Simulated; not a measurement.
W3O5: results and run times by method

W3O5 has 8 atoms, and is taken here as neutral and with spin multiplicity 1. A run at the CCSD(T)/def2-SVP level (166 basis functions) finished in 9.2 min, on 4 threads of an Arm Neoverse V1, building on an earlier run. Every run below took under ten minutes.

Neighbour distances: W–W 2.45 to 3.17 Å, W–O 1.71 to 1.93 Å. Single points, run with an electronic-structure code. Settings: no search from other starts; core potential; started from an earlier run. Each one ran with 4 threads of an Arm Neoverse V1.

Method     Basis                      Energy (hartree)  Correlation energy (hartree)  HOMO–LUMO gap (eV)  Dipole (D)  Wall time  Notes
LDA        def2-TZVP (275 functions)  −574.91136        –                             0.27                –           2.8 s
PBE-D4     def2-TZVP (275 functions)  −577.60608        –                             0.35                2.44        6.0 s      also forces
B97M-V     def2-TZVP (275 functions)  −577.68239        –                             0.65                –           21 s
r²SCAN-D4  def2-TZVP (275 functions)  −577.75608        –                             0.63                –           10 s
HF         def2-TZVP (275 functions)  −573.74196        –                             7.34                –           23 s
PBE0-D4    def2-TZVP (275 functions)  −577.36287        –                             2.12                –           9.5 s
MP2        def2-TZVP (275 functions)  −576.17570        −2.43373                      –                   –           53 s       5 frozen orbitals
CCSD(T)    def2-SVP (166 functions)   −575.21629        −2.01937                      –                   –           9.2 min    5 frozen orbitals

No ratio to PBE-D4/def2-TZVP is drawn for the higher levels, since the runs differ in settings. The T1 diagnostic reaches 0.069, so coupled cluster is less dependable here than usual.

The CCSD(T)/def2-SVP run was launched with:
    dft run in.yaml --threads 4 --pin off --events-out ev --progress --plain --max-ram 4787MiB

Times are wall-clock times, each measured once on a shared host, where other jobs can slow it. The program was a development build of December 2026, and later builds may differ in speed. The results hold for the settings shown, and need not be converged.
